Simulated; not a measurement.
# What PBE and HSE06 cost for LiGa64O96

The system is a supercell of composition LiGa64O96 with a charge of +1 per cell. A run at the HSE06 level (161 atoms, 1×1×1 k mesh) needed 36 s, on one NVIDIA H100 GPU and 4 threads of an AMD EPYC 7R13 (Zen 3). Every run below took under a minute.

Cell: 161 atoms, edges of 12.456, 12.333 and 11.754 Å, angles of 90°, 103.7° and 90°, 10.90 Å³ per atom. Single points with forces, run with an electronic-structure code. Settings: no spin polarisation. Each run used one NVIDIA H100 GPU and 4 threads of an AMD EPYC 7R13 (Zen 3).
- PBE (plane waves to 420 eV with PAW (an earlier set); 1×1×1 shifted mesh): 4.4 s; gap 2.82 eV, largest force 0.022 eV/Å
- r²SCAN (plane waves to 500 eV with PAW (an earlier set); 1×1×1 mesh): 5.0 s; gap 2.64 eV, largest force 0.223 eV/Å
- HSE06 (plane waves to 420 eV with PAW (an earlier set); 1×1×1 mesh): 36 s; gap 3.79 eV, largest force 0.285 eV/Å

No ratio to PBE is drawn for r²SCAN or HSE06, since the runs differ in settings.

Each time is the wall time of a single run on a shared host, where other jobs can slow it. Other jobs may have used the GPU too. The times of the program are those of a development build of December 2026. Gaps lie between the cell's highest filled and lowest empty level on the k mesh. The results hold for the settings shown, and need not be converged.
